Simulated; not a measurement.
How long does r²SCAN take for C3H6Al2?

C3H6Al2 (SMILES C1[CH]2[AlH][AlH][CH]12) has 11 atoms, and is taken here as neutral and with spin multiplicity 1. A run at the r²SCAN-D4/def2-SVP level (108 basis functions) needed 2.8 s, on 2 threads of an Arm Neoverse V2. Every run below took under ten seconds.

Neighbour distances include: Al–Al 2.50 Å, Al–C 2.02 Å, C–C 1.50 to 1.54 Å, Al–H 1.59 Å. Single points, computed with an electronic-structure code. Each one ran with 2 threads of an Arm Neoverse V2.

Method     Basis                     Energy (hartree)  Wall time  Notes
r²SCAN-D4  def2-SVP (108 functions)  −602.33461        2.8 s      no search from other starts
HF         STO-3G (39 functions)     −593.63295        0.18 s

No cost ratio is given, since the runs differ in settings.

The r²SCAN-D4/def2-SVP run was launched with:
    dft run input.yaml --threads 2 --pin off --max-ram 4350MiB --events-out events.jsonl --progress --plain --runs-dir runs

Times are wall-clock times, each measured once on a host shared with other jobs, which makes it rough. The times of the program are those of a development build of December 2026. Unless noted, its times include a search for a lower state from other starts. Results belong to these settings; their convergence is not shown here.
